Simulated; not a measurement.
# What PBEsol and r²SCAN cost for Sr2Rh

The system is a crystal of composition Sr2Rh. A relaxation of cell and atoms at the r²SCAN level (3 atoms, 12×12×12 k mesh) needed 18 s, on 1 thread of an AMD EPYC 9B45 (Zen 5).

Starting cell: 3 atoms, space group Fm-3m, edges of 5.163 Å, angles of 60°, 32.44 Å³ per atom. Relaxations of cell and atoms, computed with an electronic-structure code. Settings: no spin polarisation.

| Method | Basis | k mesh | Relaxed volume (Å³/atom) | Gap (eV) | Wall time | Hardware | Notes |
| --- | --- | --- | --- | --- | --- | --- | --- |
| PBEsol | PAW, 420 eV | 10×10×10 | 31.01 | none | 24 s | 1 thread, Arm Neoverse V2 | also fields on a grid |
| r²SCAN | PAW, 500 eV | 12×12×12 | 32.26 | none | 18 s | 1 thread, AMD EPYC 9B45 (Zen 5) |  |

No cost ratio is given, since the runs differ in hardware and settings.

The r²SCAN run was launched with `dft run input.yaml --threads 1 --pin off --max-ram 2560MiB --backend cpu --events-out ev --progress --plain --runs-dir out`.

Times are wall-clock times, each measured once on a host shared with other jobs, which makes it rough. The program was a development build of December 2026, and later builds may differ in speed. The results hold for the settings shown, and need not be converged.
